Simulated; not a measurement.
# C3H10GeO4 at 10 levels of theory: results, times and hardware

C3H10GeO4 has 18 atoms, and is taken here as neutral and with spin multiplicity 1. A run at the CCSD(T)/def2-TZVP level (309 basis functions) took 4.8 min, on 8 threads of an Intel Xeon 6975P-C (Granite Rapids). Every run below took under five minutes.

Neighbour distances: Ge–O 1.73 to 1.77 Å, C–C 1.41 to 1.48 Å, O–H 0.96 Å, C–H 1.09 to 1.31 Å. No bond of normal length joins GeH3O4 and C3H7, which come within 1.33 Å. The geometry comes from a search for a transition state. Single points, run with an electronic-structure code. Each run used 8 threads of an Intel Xeon 6975P-C (Granite Rapids).

| Method | Basis | Energy (hartree) | Dipole (D) | Wall time | Notes |
| --- | --- | --- | --- | --- | --- |
| LDA | def2-TZVPP | −2492.02993 | 2.75 | 1.5 s | also forces |
| PBE-D4 | def2-TZVPP | −2497.66885 | 2.76 | 2.0 s | also forces |
| B97M-V | def2-TZVPP | −2497.96788 | 3.03 | 6.4 s | also forces |
| r²SCAN-D4 | def2-TZVPP | −2498.22849 | 2.94 | 3.1 s | also forces |
| B3LYP-D4 | def2-TZVPP | −2498.52080 | 3.05 | 4.5 s | also forces |
| PBE0-D4 | def2-TZVPP | −2497.72705 | 3.05 | 4.6 s | also forces |
| ωB97M-V | def2-TZVPP | −2498.17572 | 3.15 | 9.1 s | also forces |
| PBE-QIDH | def2-TZVPP | −2497.33582 | – | 6.7 s |  |
| MP2 | def2-TZVPP | −2496.18757 | – | 5.6 s |  |
| CCSD(T) | def2-TZVP (309 functions) | −2496.25013 | – | 4.8 min |  |

With matching settings and hardware, r²SCAN-D4/def2-TZVPP took about 1.5 times as long as PBE-D4/def2-TZVPP, and ωB97M-V/def2-TZVPP about 4.5 times. No ratio to PBE-D4/def2-TZVPP is drawn for PBE-QIDH/def2-TZVPP, MP2/def2-TZVPP or CCSD(T)/def2-TZVP, since the runs differ in settings.

The CCSD(T)/def2-TZVP run was launched with `dft run input.yaml --threads 8 --pin off --max-ram 18432MiB --backend cpu --events-out ev --progress --plain --runs-dir out`.

Times are wall-clock times, each measured once on a host shared with other jobs, which makes it rough. The program was a development build of December 2026, and later builds may differ in speed. Unless noted, its times include a search for a lower state from other starts. The results hold for the settings shown, and need not be converged.
